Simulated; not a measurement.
Timings for CH2P: PBE, CCSDT(Q) and more

CH2P has 4 atoms, and is taken here with a charge of +1 and with spin multiplicity 1. A run at the CCSDT(Q)/cc-pVDZ level (42 basis functions) needed 4.3 s, on 1 thread of an Arm Neoverse V1. Every run below took under ten seconds.

Neighbour distances: C–P 1.62 Å, P–H 1.43 Å, C–H 1.08 Å. Single points, run with an electronic-structure code. Settings: cc-pVDZ (42 functions). Each one ran with 1 thread of an Arm Neoverse V1.

Method          Energy (hartree)  Correlation energy (hartree)  Wall time  Notes
PBE             −380.00804        –                             1.1 s      unrestricted
r²SCAN          −380.16190        –                             3.2 s      unrestricted; also forces
HF              −379.35855        –                             0.84 s     unrestricted
B3LYP           −380.23473        –                             1.5 s      unrestricted
HSE06           −380.02225        –                             2.1 s      unrestricted
r²SCANh         −380.15481        –                             4.8 s      unrestricted
B2PLYP          −380.04163        –                             5.5 s      6 frozen orbitals; unrestricted
RPA@PBE         −379.74442        −0.42609                      2.1 s      6 frozen orbitals; unrestricted
SC-NEVPT2(4,3)  −379.57792        –                             1.1 s      frozen core
CCSD(T)         −379.62966        −0.28419                      1.1 s      6 frozen orbitals; also forces
CCSDT(Q)        −379.63264        −0.28716                      4.3 s      6 frozen orbitals

At the same numerical settings on the same kind of machine, CCSDT(Q) took about 4.1 times as long as SC-NEVPT2(4,3). No ratio to SC-NEVPT2(4,3) is drawn for CCSD(T), since the runs differ in settings. ⟨S²⟩ of the unrestricted determinant reaches 1.07, against 0.00 for a pure spin state. CCSDT(Q) lies 2.98 millihartree below CCSD(T). The T1 diagnostic reaches 0.060, so coupled cluster is less dependable here than usual.

The CCSDT(Q) run was launched with:
    dft run in.yaml --threads 1 --pin off --events-out ev --progress --plain --max-ram 2393MiB

Times are wall-clock times, each measured once on a shared host, where other jobs can slow it. The program was a development build of December 2026, and later builds may differ in speed. Unless noted, its times include a search for a lower state from other starts. Results belong to these settings; their convergence is not shown here.
